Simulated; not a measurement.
# Timings for LiCaH: PBE0 and CCSD(T)

LiCaH has 3 atoms, and is taken here as neutral and with spin multiplicity 1. A run at the CCSD(T)/def2-QZVPP level (135 basis functions) needed 25 s, on 1 thread of an Intel Xeon at 2.5 GHz (Skylake/Cascade Lake).

Neighbour distances: Li–Ca 2.95 Å, Ca–H 2.24 Å, Li–H 1.65 Å. Single points, run with an electronic-structure code. Hardware for each run: 1 thread of an Intel Xeon at 2.5 GHz (Skylake/Cascade Lake).
- PBE0 (def2-TZVPD, 62 functions; also forces): 3.6 s; energy −685.45396 hartree, HOMO–LUMO gap 1.85 eV, dipole 3.52 D
- CCSD(T) (def2-QZVPP, 135 functions; 5 frozen orbitals): 25 s; energy −685.11718 hartree, correlation energy −0.35710 hartree

No cost ratio is given, since the runs differ in settings.

The CCSD(T)/def2-QZVPP run was launched with `dft run input.yaml --threads 1 --pin off --max-ram 2610MiB --events-out events.jsonl --progress --plain --runs-dir runs`.

Times are wall-clock times, each measured once on a host shared with other jobs, which makes it rough. The times of the program are those of a development build of December 2026. Unless noted, its times include a search for a lower state from other starts. Results belong to these settings; their convergence is not shown here.
